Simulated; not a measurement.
# The cost of calculations on BSi47C48

The system is a supercell of composition BSi47C48 with a charge of −2 per cell. A run at the HSE06 level (96 atoms, 1×1×1 shifted k mesh) needed 45 s, on one NVIDIA GB300 GPU and 8 threads of an Arm Neoverse V2.

Cell: 96 atoms, edges of 9.234, 10.663 and 10.076 Å, angles of 90°, 10.33 Å³ per atom. Single points with forces, populations and analysis of states, computed with an electronic-structure code. Settings: a 1×1×1 shifted k mesh; spin-polarised; symmetry off. Hardware for each run: one NVIDIA GB300 GPU and 8 threads of an Arm Neoverse V2.

| Method | Basis | Gap (eV) | Largest force (eV/Å) | Net moment (μB) | Wall time |
| --- | --- | --- | --- | --- | --- |
| r²SCAN | PAW, 500 eV | 0.12 | 0.273 | 0.99 | 9.0 s |
| HSE06 | PAW, 420 eV | – | 0.181 | – | 45 s |

No ratio is drawn from the two times, since the runs differ in settings. At one k point in this cell, the results of HSE06 may be off.

The HSE06 run was launched with `dft run in.yaml --threads 8 --pin off --max-ram 118750MiB --runs-dir r --events-out ev --progress --plain --backend cuda --devices 0,`.

Each time is the wall time of a single run on a shared host, where other jobs can slow it. Other jobs may have used the GPU too. The program was a development build of December 2026, and later builds may differ in speed. With spin, its times can include a search for a lower state. Gaps lie between the cell's highest filled and lowest empty level on the k mesh. The results hold for the settings shown, and need not be converged.
